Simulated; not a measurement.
# Timings for CHClGeIn: HF and r²SCAN

CHClGeIn (SMILES [CH]1[Ge][Cl]->[In]1) has 5 atoms, and is taken here as neutral and with spin multiplicity 2. A run at the r²SCAN-D4/def2-SVP level (95 basis functions) took 2.2 s, on 2 threads of an Intel Xeon 6975P-C (Granite Rapids). Every run below took under ten seconds.

Neighbour distances include: In–Cl 2.68 Å, In–C 2.35 Å, Ge–Cl 2.35 Å, Ge–C 1.83 Å. Single points, run with an electronic-structure code. Settings: unrestricted. Hardware for each run: 2 threads of an Intel Xeon 6975P-C (Granite Rapids).

| Method | Basis | Energy (hartree) | Wall time | Notes |
| --- | --- | --- | --- | --- |
| r²SCAN-D4 | def2-SVP (95 functions) | −2765.62066 | 2.2 s | no search from other starts; core potential |
| HF | STO-3G (60 functions) | −8227.16033 | 5.4 s |  |

No cost ratio is given, since the runs differ in settings. ⟨S²⟩ of the unrestricted determinant reaches 1.42, against 0.75 for a pure spin state.

The r²SCAN-D4/def2-SVP run was launched with `dft run input.yaml --threads 2 --pin off --max-ram 4350MiB --events-out events.jsonl --progress --plain --runs-dir runs`.

Each time is the wall time of a single run on a shared host, where other jobs can slow it. The program was a development build of December 2026, and later builds may differ in speed. Unless noted, its times include a search for a lower state from other starts. Results belong to these settings; their convergence is not shown here.
